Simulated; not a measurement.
# How long does PBE0 take for CSi6?

CSi6 has 7 atoms, and is taken here as neutral and with spin multiplicity 3, which need not be its ground state. A run at the PBE0-D4/def2-TZVP level (253 basis functions) finished in 71 s, on 4 threads of an Intel Xeon Platinum 8375C (Ice Lake). Every run below took under five minutes.

Neighbour distances: Si–Si 2.29 to 2.70 Å, Si–C 1.88 to 2.15 Å. Single points, run with an electronic-structure code. Settings: def2-TZVP (253 functions); unrestricted; no search from other starts. Hardware for each run: 4 threads of an Intel Xeon Platinum 8375C (Ice Lake).
- PBE-D4 (started from an earlier run): 18 s; energy −1774.09844 hartree
- r²SCAN-D4 (started from an earlier run): 40 s; energy −1774.80459 hartree
- PBE0-D4: 71 s; energy −1774.22745 hartree

No ratio to PBE-D4 is drawn for r²SCAN-D4 or PBE0-D4, because of different settings or a start from an earlier run.

The PBE0-D4 run was launched with `dft run in.yaml --threads 4 --pin off --events-out ev --progress --plain --max-ram 4787MiB`.

Each time is the wall time of a single run on a host shared with other jobs, which makes it rough. The times of the program are those of a development build of December 2026. The results hold for the settings shown, and need not be converged.
